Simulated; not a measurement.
# How long does CCSD(T) take for C5H13GaN2?

C5H13GaN2 has 21 atoms, and is taken here as neutral and with spin multiplicity 1. A run at the CCSD(T)/def2-SVP level (195 basis functions) took 11 s, on one NVIDIA H100 GPU and 4 threads of an AMD EPYC 7R13 (Zen 3). Every run below took under a minute.

Neighbour distances include: Ga–N 2.02 Å, Ga–C 1.97 to 2.44 Å, C–N 1.32 to 1.43 Å, C–C 1.49 Å. Single points, computed with an electronic-structure code. Each one ran with one NVIDIA H100 GPU and 4 threads of an AMD EPYC 7R13 (Zen 3).

| Method | Basis | Energy (hartree) | Correlation energy (hartree) | HOMO–LUMO gap (eV) | Dipole (D) | Wall time | Notes |
| --- | --- | --- | --- | --- | --- | --- | --- |
| BLYP-D4 | def2-TZVPP (447 functions) | −2232.81995 | – | 4.26 | – | 9.0 s |  |
| revPBE-D4 | def2-TZVPP (447 functions) | −2232.68152 | – | 4.30 | – | 7.0 s |  |
| B97M-V | def2-TZVPP (447 functions) | −2232.48574 | – | 4.80 | – | 12 s |  |
| r²SCAN-D4 | def2-TZVPP (447 functions) | −2232.67620 | – | 4.69 | 3.20 | 14 s | also forces |
| HSE06-D4 | def2-TZVPP (447 functions) | −2232.23588 | – | 5.63 | – | 9.0 s |  |
| PBE0-D4 | def2-TZVPP (447 functions) | −2232.25561 | – | 6.41 | – | 7.0 s |  |
| r²SCANh-D4 | def2-TZVPP (447 functions) | −2232.65193 | – | 5.49 | – | 11 s |  |
| PBE-QIDH | def2-TZVPP (447 functions) | −2231.86240 | – | – | – | 9.5 s | 16 frozen orbitals |
| MP2 | def2-TZVPP (447 functions) | −2230.70755 | −1.51124 | – | – | 4.4 s | 16 frozen orbitals |
| RPA@PBE | def2-TZVPP (447 functions) | −2231.54793 | −2.45674 | – | – | 4.6 s | 16 frozen orbitals |
| CCSD(T) | def2-SVP (195 functions) | −2229.98158 | −1.37128 | – | – | 11 s | 16 frozen orbitals |

No ratio to BLYP-D4/def2-TZVPP is drawn for the higher levels, because of different settings or a GPU on a shared host. A busy host probably lengthened several of these runs.

The CCSD(T)/def2-SVP run was launched with `dft run in.yaml --threads 4 --pin off --events-out ev --progress --plain --max-ram 41984MiB --backend cuda --devices 0, --max-vram 37GiB`.

Each time is the wall time of a single run on a shared host, where other jobs can slow it. Other jobs may have used the GPU too. The program was a development build of December 2026, and later builds may differ in speed. Unless noted, its times include a search for a lower state from other starts. Results belong to these settings; their convergence is not shown here.
